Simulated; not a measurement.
What LDA and CCSD(T) cost for C2H4F2S2

C2H4F2S2 (SMILES FC(F)(S)CS) has 10 atoms, and is taken here as neutral and with spin multiplicity 1. A run at the CCSD(T)/def2-TZVPP level (264 basis functions) finished in 5.2 min, on 4 threads of an Arm Neoverse V1.

Neighbour distances include: C–S 1.80 to 1.81 Å, C–F 1.36 Å, C–C 1.51 Å, S–H 1.34 Å. Single points, run with an electronic-structure code. Each run used 4 threads of an Arm Neoverse V1.

Method        Basis                       Energy (hartree)  Correlation energy (hartree)  HOMO–LUMO gap (eV)  Dipole (D)  Wall time  Notes
LDA           def2-TZVPP (264 functions)  −1070.11298       –                             4.97                –           1.6 s
revPBE-D4     def2-TZVPP (264 functions)  −1074.62396       –                             5.09                –           2.7 s
B97M-V        def2-TZVPP (264 functions)  −1074.55992       –                             5.66                –           13 s
r²SCAN-D4     def2-TZVPP (264 functions)  −1074.65521       –                             5.59                0.70        7.0 s      also forces
CAM-B3LYP-D4  def2-TZVPP (264 functions)  −1074.77474       –                             9.71                –           5.0 s
HSE06-D4      def2-TZVPP (264 functions)  −1074.25385       –                             6.51                –           4.6 s
PBE0-D4       def2-TZVPP (264 functions)  −1074.28149       –                             7.30                –           4.4 s
PBE-QIDH      def2-TZVPP (264 functions)  −1074.06677       –                             –                   –           8.0 s      14 frozen orbitals
MP2           def2-QZVPP (488 functions)  −1073.46195       −1.28854                      –                   –           30 s       14 frozen orbitals
RPA@PBE       def2-TZVPP (264 functions)  −1073.94439       −1.88365                      –                   –           7.0 s      14 frozen orbitals
CCSD(T)       def2-TZVPP (264 functions)  −1073.41972       −1.28070                      –                   –           5.2 min    14 frozen orbitals

With matching settings and hardware, PBE-QIDH/def2-TZVPP took about 4.9 times as long as LDA/def2-TZVPP, RPA@PBE/def2-TZVPP about 4.2 times and CCSD(T)/def2-TZVPP about 190 times. No ratio to LDA/def2-TZVPP is drawn for r²SCAN-D4/def2-TZVPP or MP2/def2-QZVPP, since the runs differ in settings.

The CCSD(T)/def2-TZVPP run was launched with:
    dft run in.yaml --threads 4 --pin off --events-out ev --progress --plain --max-ram 10444MiB

Each time is the wall time of a single run on a shared host, where other jobs can slow it. The times of the program are those of a development build of December 2026. Unless noted, its times include a search for a lower state from other starts. The results hold for the settings shown, and need not be converged.
